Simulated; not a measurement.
# TiSiH6O4: results and run times by method

TiSiH6O4 has 12 atoms, and is taken here as neutral and with spin multiplicity 1. A run at the r²SCAN-D4/def2-SVP level (135 basis functions) needed 6.3 s, on 2 threads of an Arm Neoverse V1. Every run below took under ten seconds.

Neighbour distances include: Ti–Si 2.53 Å, Ti–O 1.62 to 2.32 Å, Si–O 1.65 to 2.06 Å, Ti–H 1.60 to 1.95 Å. Single points, run with an electronic-structure code. Each run used 2 threads of an Arm Neoverse V1.
- r²SCAN-D4 (def2-SVP, 135 functions; no search from other starts): 6.3 s; energy −1442.93714 hartree, HOMO–LUMO gap 2.90 eV
- HF (STO-3G, 53 functions): 0.48 s; energy −1424.34725 hartree

No cost ratio is given, since the runs differ in settings.

The r²SCAN-D4/def2-SVP run was launched with `dft run input.yaml --threads 2 --pin off --max-ram 6090MiB --events-out events.jsonl --progress --plain --runs-dir runs`.

Times are wall-clock times, each measured once on a host shared with other jobs, which makes it rough. The times of the program are those of a development build of December 2026. Unless noted, its times include a search for a lower state from other starts. The results hold for the settings shown, and need not be converged.
